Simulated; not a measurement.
CH5GeIn: results and run times by method

CH5GeIn (SMILES C.[GeH][In]) has 8 atoms, and is taken here as neutral and with spin multiplicity 3, which need not be its ground state. A run at the r²SCAN-D4/def2-SVP level (97 basis functions) took 3.3 s, on 2 threads of an Arm Neoverse V1.

Neighbour distances: In–Ge 2.66 Å, Ge–H 1.73 Å, C–H 1.08 to 1.09 Å. No bond of normal length joins CH4 and InGeH, which come within 3.30 Å. Single points, computed with an electronic-structure code. Settings: unrestricted. Each run used 2 threads of an Arm Neoverse V1.

Method     Basis                    Energy (hartree)  Wall time  Notes
r²SCAN-D4  def2-SVP (97 functions)  −2307.96461       3.3 s      no search from other starts; core potential
HF         STO-3G (55 functions)    −7774.81279       2.2 s

No ratio is drawn from the two times, since the runs differ in settings.

The r²SCAN-D4/def2-SVP run was launched with:
    dft run input.yaml --threads 2 --pin off --max-ram 4350MiB --events-out events.jsonl --progress --plain --runs-dir runs

Each time is the wall time of a single run on a host shared with other jobs, which makes it rough. The times of the program are those of a development build of December 2026. Unless noted, its times include a search for a lower state from other starts. Results belong to these settings; their convergence is not shown here.
